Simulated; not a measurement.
# C5H4F3NO: results and run times by method

C5H4F3NO (SMILES N#CC1(C(F)(F)F)CCO1) has 14 atoms, and is taken here as neutral and with spin multiplicity 1. A run at the CCSD(T)/def2-SVP level (160 basis functions) took 4.5 min, on 2 threads of an Intel Xeon at 2.5 GHz (Skylake/Cascade Lake). Every run below took under five minutes.

Neighbour distances include: C–F 1.34 to 1.35 Å, C–O 1.44 to 1.46 Å, C–N 1.17 Å, C–C 1.47 to 1.55 Å. Single points, run with an electronic-structure code. Each run used 2 threads of an Intel Xeon at 2.5 GHz (Skylake/Cascade Lake).
- MP2 (def2-TZVPP, 366 functions; 10 frozen orbitals): 66 s; energy −621.46065 hartree, correlation energy −1.95964 hartree
- CCSD(T) (def2-SVP, 160 functions; 10 frozen orbitals): 4.5 min; energy −620.39188 hartree, correlation energy −1.63450 hartree

No ratio is drawn from the two times, since the runs differ in settings.

Another geometry was used too. Neighbour distances include: C–F 1.33 to 1.34 Å, C–O 1.42 to 1.44 Å, C–N 1.14 Å, C–C 1.45 to 1.54 Å. Single point, computed with an electronic-structure code. Settings: def2-SVP (160 functions); no search from other starts. r²SCAN-D4 took 7.2 s on 2 threads of an Intel Xeon at 2.5 GHz (Skylake/Cascade Lake). Result: energy −621.61596 hartree, HOMO–LUMO gap 5.99 eV.

The CCSD(T)/def2-SVP run was launched with `dft run input.yaml --threads 2 --pin off --max-ram 5220MiB --events-out events.jsonl --progress --plain --runs-dir runs`.

Times are wall-clock times, each measured once on a host shared with other jobs, which makes it rough. The times of the program are those of a development build of December 2026. Unless noted, its times include a search for a lower state from other starts. The results hold for the settings shown, and need not be converged.
